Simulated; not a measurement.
# What PBE and CCSD(T) cost for Si2NH9O3F2

Si2NH9O3F2 has 17 atoms, and is taken here as neutral and with spin multiplicity 1. A run at the CCSD(T)/def2-TZVPP level (396 basis functions) took 27 s, on one NVIDIA H100 GPU and 2 threads of an AMD EPYC 7R13 (Zen 3). Every run below took under a minute.

Neighbour distances include: Si–F 1.61 to 1.67 Å, Si–O 1.64 to 1.72 Å, Si–N 1.92 Å, Si–H 1.49 Å. No bond of normal length joins Si2NH7O2F2 and H2O, which come within 1.83 Å. Single points, computed with an electronic-structure code. Each one ran with one NVIDIA H100 GPU and 2 threads of an AMD EPYC 7R13 (Zen 3).

| Method | Basis | Energy (hartree) | Correlation energy (hartree) | HOMO–LUMO gap (eV) | Wall time | Notes |
| --- | --- | --- | --- | --- | --- | --- |
| BLYP-D4 | def2-TZVPP (396 functions) | −1064.99155 | – | – | 13 s |  |
| PBE-D4 | def2-TZVPP (396 functions) | −1064.25558 | – | – | 14 s |  |
| B97M-V | def2-TZVPP (396 functions) | −1064.75608 | – | – | 24 s |  |
| r²SCAN-D4 | def2-TZVPP (396 functions) | −1064.78837 | – | – | 34 s |  |
| B3LYP-D4 | def2-TZVPP (396 functions) | −1065.12443 | – | – | 14 s |  |
| PBE0-D4 | def2-TZVPP (396 functions) | −1064.32038 | – | 8.41 | 12 s |  |
| ωB97M-V | def2-TZVPP (396 functions) | −1064.87371 | – | – | 15 s |  |
| PBE-QIDH | def2-TZVPP (396 functions) | −1064.09570 | – | – | 15 s | 16 frozen orbitals |
| MP2 | def2-QZVPP (752 functions) | −1063.48293 | −1.87345 | – | 18 s | 16 frozen orbitals |
| RPA@PBE | def2-TZVPP (396 functions) | −1064.15109 | −2.69174 | – | 17 s | 16 frozen orbitals |
| CCSD(T) | def2-TZVPP (396 functions) | −1063.39037 | −1.82286 | – | 27 s | 16 frozen orbitals |

No ratio to PBE-D4/def2-TZVPP is drawn for the higher levels, because of different settings or a GPU on a shared host. A busy host probably lengthened these runs.

The CCSD(T)/def2-TZVPP run was launched with `dft run in.yaml --threads 2 --pin off --events-out ev --progress --plain --max-ram 32768MiB --backend cuda --devices 0, --max-vram 18GiB`.

Each time is the wall time of a single run on a shared host, where other jobs can slow it. Other jobs may have used the GPU too. The times of the program are those of a development build of December 2026. Unless noted, its times include a search for a lower state from other starts. Results belong to these settings; their convergence is not shown here.
